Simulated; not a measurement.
# Timings for AgTe2: PBE, CCSD(T) and more

AgTe2 has 3 atoms, and is taken here as neutral and with spin multiplicity 2. A run at the CCSD(T)/def2-SVP level (83 basis functions) needed 10 s, on 4 threads of an Arm Neoverse V2, building on an earlier run.

Neighbour distances: Ag–Te 2.57 to 2.58 Å. Single points, computed with an electronic-structure code. Settings: unrestricted; no search from other starts; core potential; started from an earlier run. Each run used 4 threads of an Arm Neoverse V2.
- PBE-D4 (def2-TZVP, 140 functions; also forces): 15 s; energy −683.07511 hartree, dipole 0.75 D
- r²SCAN-D4 (def2-TZVP, 140 functions): 63 s; energy −683.33223 hartree
- BHLYP-D4 (def2-TZVP, 140 functions): 20 s; energy −682.85337 hartree
- CAM-B3LYP-D4 (def2-TZVP, 140 functions): 19 s; energy −683.01714 hartree
- PBE0-D4 (def2-TZVP, 140 functions): 24 s; energy −683.08143 hartree
- CCSD(T) (def2-SVP, 83 functions; 8 frozen orbitals): 10 s; energy −680.67812 hartree, correlation energy −0.55854 hartree

No ratio to PBE-D4/def2-TZVP is drawn for the higher levels, since the runs differ in settings. ⟨S²⟩ of the unrestricted determinant reaches 1.76, against 0.75 for a pure spin state.

The CCSD(T)/def2-SVP run was launched with `dft run in.yaml --threads 4 --pin off --events-out ev --progress --plain --max-ram 3916MiB`.

Each time is the wall time of a single run on a shared host, where other jobs can slow it. The program was a development build of December 2026, and later builds may differ in speed. Results belong to these settings; their convergence is not shown here.
